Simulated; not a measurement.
# C8H19BO2: results and run times by method

C8H19BO2 has 30 atoms, and is taken here with a charge of +1 and with spin multiplicity 2. A run at the PBE0-D4/def2-TZVP level (455 basis functions) needed 84 s, on 4 threads of an Arm Neoverse V1. Every run below took under five minutes.

Neighbour distances include: B–O 1.37 Å, C–C 1.52 to 1.53 Å, B–C 1.57 Å, O–H 0.96 Å. Single points, computed with an electronic-structure code. Settings: def2-TZVP (455 functions); unrestricted; no search from other starts. Hardware for each run: 4 threads of an Arm Neoverse V1.

| Method | Energy (hartree) | Wall time | Notes |
| --- | --- | --- | --- |
| PBE-D4 | −490.92800 | 36 s | started from an earlier run |
| PBE0-D4 | −490.97202 | 84 s |  |
| r²SCAN0-D4 | −491.20809 | 75 s | started from an earlier run |

No ratio to PBE-D4 is drawn for PBE0-D4 or r²SCAN0-D4, because of different settings or a start from an earlier run.

The PBE0-D4 run was launched with `dft run in.yaml --threads 4 --pin off --events-out ev --progress --plain --max-ram 6963MiB`.

Each time is the wall time of a single run on a host shared with other jobs, which makes it rough. The times of the program are those of a development build of December 2026. The results hold for the settings shown, and need not be converged.
